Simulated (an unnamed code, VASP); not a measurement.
# Timings for BiSCl: PBE, HSE06 and more

The system is a slab of composition BiSCl. A run at the HSE06 level (3 atoms, 6×6×1 k mesh) needed 3.0 min in the unnamed code, on 4 threads of an Arm Neoverse V1.

Cell: 3 atoms, edges of 3.916, 3.916 and 30.271 Å, angles of 90°, 90° and 120°. Single points with forces and stress, run with the unnamed code. Settings: no spin polarisation.

| Method | Basis | k mesh | Gap (eV) | Largest force (eV/Å) | Wall time | Hardware | Notes |
| --- | --- | --- | --- | --- | --- | --- | --- |
| PBE | PAW, 420 eV | 12×12×1 | 2.32 | 0.177 | 7.8 s | 4 threads, Arm Neoverse V1 | also bands on a path |
| r²SCAN | PAW, 500 eV | 6×6×1 | 2.59 | 0.003 | 5.1 s | 4 threads, Arm Neoverse V2 |  |
| HF | PAW, 420 eV | 6×6×1 | 8.25 | 0.466 | 5.9 min | 4 threads, Arm Neoverse V1 | also bands on a path |
| HSE06 | PAW, 420 eV | 6×6×1 | 3.02 | 0.179 | 3.0 min | 4 threads, Arm Neoverse V1 | also bands on a path |
| HSE06 | PAW, 420 eV | 6×6×1 | 3.02 | 0.179 | 28 s | 1 × NVIDIA H100 + 2 threads, AMD EPYC 7R13 (Zen 3) | also bands on a path |
| PBE0 | PAW, 420 eV | 6×6×1 | 3.70 | 0.192 | 2.9 min | 4 threads, Arm Neoverse V1 | also bands on a path |

At the same numerical settings on the same kind of machine, PBE0 took about 0.50 times as long as HF. A ratio under one can come from fewer iterations or a quieter host. No ratio to HF is drawn for HSE06 (GPU), since the runs differ in hardware.

The cell is the same as above. Single points with forces and stress, run with VASP 6.6.1. Settings: a 6×6×1 k mesh; no spin polarisation. Each run used 1 MPI rank on an Intel Xeon.

| Method | Basis | Gap (eV) | Largest force (eV/Å) | Notes |
| --- | --- | --- | --- | --- |
| PBE | PAW (Bi_d, Cl, S), 400 eV | 2.35 | 0.174 |  |
| r²SCAN | PAW (Bi_d, Cl, S), 440 eV | 2.60 | 0.010 |  |
| HSE06 | PAW (Bi_d, Cl, S), 400 eV | 3.03 | 0.180 | also fields on a grid |

From PBE to HSE06 the gap goes from 2.35 to 3.03 eV.

The starting cell is the same as above. Relaxation of the atoms and part of the cell, computed with the unnamed code. Further output: fields on a grid. Settings: plane waves to 420 eV with PAW; a 6×6×1 k mesh; no spin polarisation. HSE06 took 7.6 min on 4 threads of an Arm Neoverse V1. Result: gap 3.04 eV.

Another structure of this composition, at the start: 3 atoms, edges of 4.064, 4.064 and 29.822 Å, angles of 90°, 90° and 120°. Relaxations of the atoms and part of the cell, computed with the unnamed code. Settings: a 6×6×1 k mesh; no spin polarisation. Each one ran with 4 threads of an Intel Xeon at 2.5 GHz (Skylake/Cascade Lake).

| Method | Basis | Gap (eV) | Wall time | Notes |
| --- | --- | --- | --- | --- |
| PBEsol | PAW, 420 eV | 1.78 | 25 s | also fields on a grid |
| r²SCAN | PAW, 500 eV | 2.17 | 65 s |  |

No cost ratio is given, since the runs differ in settings.

The HSE06 (unnamed code, single point, CPU) run was launched with `dft run input.yaml --threads 4 --pin off --max-ram 5529MiB --backend cpu --events-out ev --progress --plain --runs-dir out`.

Times are wall-clock times, each measured once on a shared host, where other jobs can slow it. Other jobs may have used the GPU too. The times of the unnamed code are those of a development build of December 2026. Gaps lie between the cell's highest filled and lowest empty level on the k mesh. The results hold for the settings shown, and need not be converged.
